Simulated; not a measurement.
# The cost of calculations on BaAu2O2

The system is a crystal of composition BaAu2O2. A run at the r²SCAN level (5 atoms, 12×12×4 k mesh) took 13 s, on 1 thread of an AMD EPYC 9R45 (Zen 5). Every run below took under a minute.

Cell: 5 atoms, space group P-3m1, edges of 4.114, 4.114 and 7.851 Å, angles of 90°, 90° and 120°, 23.01 Å³ per atom. Single points with forces and stress, run with an electronic-structure code. Settings: a 12×12×4 k mesh; no spin polarisation. Hardware for each run: 1 thread of an AMD EPYC 9R45 (Zen 5).

| Method | Basis | Gap (eV) | Pressure (GPa) | Largest force (eV/Å) | Wall time | Notes |
| --- | --- | --- | --- | --- | --- | --- |
| PBE | PAW, 420 eV | 0.69 | 0.0 | 0.000 | 54 s | also bands on a path, DOS, Bader charges, populations and fields on a grid |
| r²SCAN | PAW, 500 eV | 0.91 | −1.9 | 0.292 | 13 s |  |

No ratio is drawn from the two times, since the runs differ in settings.

The r²SCAN run was launched with `dft run input.yaml --threads 1 --pin off --max-ram 2560MiB --backend cpu --events-out ev --progress --plain --runs-dir out`.

Times are wall-clock times, each measured once on a host shared with other jobs, which makes it rough. The times of the program are those of a development build of December 2026. Gaps are read on the k mesh, which can miss the band edges. The results hold for the settings shown, and need not be converged.
